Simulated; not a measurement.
How long does CCSD(T) take for C2H5CuO2?

C2H5CuO2 has 10 atoms, and is taken here as neutral and with spin multiplicity 1. A run at the CCSD(T)/def2-SVP level (112 basis functions) finished in 13 s, on 2 threads of an Intel Xeon 6975P-C (Granite Rapids). Every run below took under a minute.

Neighbour distances include: Cu–O 2.01 to 2.18 Å, Cu–C 2.19 to 2.38 Å, C–O 1.25 to 1.26 Å, Cu–H 1.81 to 1.93 Å. Single points, run with an electronic-structure code. Hardware for each run: 2 threads of an Intel Xeon 6975P-C (Granite Rapids).

Method   Basis                       Energy (hartree)  Correlation energy (hartree)  HOMO–LUMO gap (eV)  Dipole (D)  Wall time  Notes
PBE0     def2-TZVPD (247 functions)  −1869.82418       –                             5.92                4.68        5.7 s      also forces
MP2      def2-TZVPP (258 functions)  −1869.12016       −1.68812                      –                   –           4.8 s      9 frozen orbitals
CCSD(T)  def2-SVP (112 functions)    −1868.00997       −1.07879                      –                   –           13 s       9 frozen orbitals

No ratio to PBE0/def2-TZVPD is drawn for MP2/def2-TZVPP or CCSD(T)/def2-SVP, since the runs differ in settings.

The CCSD(T)/def2-SVP run was launched with:
    dft run input.yaml --threads 2 --pin off --max-ram 4350MiB --events-out events.jsonl --progress --plain --runs-dir runs

Each time is the wall time of a single run on a host shared with other jobs, which makes it rough. The times of the program are those of a development build of December 2026. Unless noted, its times include a search for a lower state from other starts. Results belong to these settings; their convergence is not shown here.
